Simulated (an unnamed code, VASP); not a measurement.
# PbS at 11 levels of theory: results, times and hardware

The system is a crystal of composition PbS. A run at the G₀W₀@PBE level (4 atoms, 4×4×4 k mesh) finished in 39 s in the unnamed code, on one NVIDIA H100 GPU and 2 threads of an AMD EPYC 7R13 (Zen 3).

Cell: 4 atoms, space group Cmcm, edges of 6.342, 6.342 and 4.279 Å, angles of 90°, 90° and 141.7°, 26.66 Å³ per atom. Single points, computed with the unnamed code. Settings: no spin polarisation.

| Method | Basis | k mesh | Gap (eV) | Pressure (GPa) | Largest force (eV/Å) | Wall time | Hardware | Notes |
| --- | --- | --- | --- | --- | --- | --- | --- | --- |
| PBE | PAW, 420 eV | 4×4×4 | 1.29 | 1.0 | 0.071 | 3.7 s | 1 thread, Arm Neoverse V2 | also forces and stress |
| r²SCAN | PAW, 500 eV | 4×4×4 | 1.55 | −0.1 | 0.070 | 7.5 s | 1 thread, Arm Neoverse V2 | also forces and stress |
| HF | PAW, 420 eV | 4×4×3 | 6.58 | 4.9 | 0.412 | 25 min | 2 threads, Intel Xeon at 2.5 GHz (Skylake/Cascade Lake) | also forces, stress and bands on a path |
| B3LYP | PAW, 420 eV | 4×4×3 | 2.21 | 2.9 | 0.070 | 12 min | 2 threads, Intel Xeon at 2.5 GHz (Skylake/Cascade Lake) | also forces, stress and bands on a path |
| HSE06 | PAW, 420 eV | 4×4×3 | 1.75 | −0.4 | 0.130 | 14 min | 2 threads, Intel Xeon at 2.5 GHz (Skylake/Cascade Lake) | also forces, stress and bands on a path |
| HSE06 | PAW, 420 eV | 6×6×4 | 1.84 | −0.4 | 0.122 | 2.2 min | 1 × NVIDIA H100 + 2 threads, AMD EPYC 7R13 (Zen 3) | also forces, stress, bands on a path and fields on a grid |
| PBE0 | PAW, 420 eV | 4×4×3 | 2.38 | −0.4 | 0.137 | 15 min | 2 threads, Intel Xeon at 2.5 GHz (Skylake/Cascade Lake) | also forces, stress, bands on a path and fields on a grid |
| G₀W₀@HSE06 | PAW, 420 eV | 4×4×4 | 1.92 | – | – | 48 s | 1 × NVIDIA H100 + 2 threads, AMD EPYC 7R13 (Zen 3) | 318 empty bands; screening to 120 eV; contour deformation |
| G₀W₀@PBE | PAW, 420 eV | 4×4×4 | 1.77 | – | – | 39 s | 1 × NVIDIA H100 + 2 threads, AMD EPYC 7R13 (Zen 3) | 790 empty bands; screening to 220 eV; contour deformation |
| G₀W₀@PBEsol | PAW, 420 eV | 4×4×4 | 1.79 | – | – | 51 s | 1 × NVIDIA H100 + 2 threads, AMD EPYC 7R13 (Zen 3) | 790 empty bands; screening to 220 eV; contour deformation |

With matching settings and hardware, HSE06 (CPU) took about 0.56 times as long as HF. A ratio under one can come from fewer iterations or a quieter host. No ratio to HF is drawn for some of the others, since the runs differ in hardware or settings. The 1.92 eV of G₀W₀@HSE06 is a quasiparticle gap; its starting point has 1.84 eV.

The starting cell is the same as above. Relaxations of cell and atoms, computed with the unnamed code. Settings: no spin polarisation.

| Method | Basis | k mesh | Relaxed volume (Å³/atom) | Gap (eV) | Wall time | Hardware | Notes |
| --- | --- | --- | --- | --- | --- | --- | --- |
| BLYP-D3(BJ) | PAW, 420 eV | 7×7×6 | 25.94 | 1.27 | 37 s | 2 threads, Intel Xeon at 2.7 GHz |  |
| r²SCAN | PAW, 500 eV | 8×8×6 | 26.70 | 1.46 | 2.0 min | 1 thread, Arm Neoverse V2 | also fields on a grid |
| B3LYP | PAW, 420 eV | 4×4×3 | 32.80 | 2.49 | 10 min | 2 threads, Intel Xeon Platinum 8259CL (Cascade Lake) | also fields on a grid |

No ratio to BLYP-D3(BJ) is drawn for r²SCAN or B3LYP, since the runs differ in hardware and settings.

The cell is the same as at the start above. Single points with forces, stress and fields on a grid, run with VASP 6.6.1. Settings: plane waves to 520 eV with PAW (Pb_d, S); no spin polarisation.

| Method | k mesh | Gap (eV) | Pressure (GPa) | Largest force (eV/Å) | Hardware |
| --- | --- | --- | --- | --- | --- |
| RPBE-D3(BJ) | 7×7×6 | 1.34 | −11.1 | 0.132 | 1 MPI rank, Intel Xeon 6975P-C (Granite Rapids) |
| r²SCAN | 7×7×6 | 1.53 | −0.1 | 0.027 | 1 MPI rank, Intel Xeon 6975P-C (Granite Rapids) |
| B3LYP | 4×4×3 | 2.22 | 2.9 | 0.081 | 4 MPI ranks, AMD EPYC 7R13 (Zen 3) |

From RPBE-D3(BJ) to r²SCAN the gap goes from 1.34 to 1.53 eV.

Each step of the B3LYP (VASP) run was launched with `mpirun -np 4 vasp_std > vasp.out`.

Each time is the wall time of a single run on a shared host, where other jobs can slow it. Other jobs may have used the GPU too. The times of the unnamed code are those of a development build of December 2026. Gaps are read on the k mesh, which can miss the band edges. The results hold for the settings shown, and need not be converged.
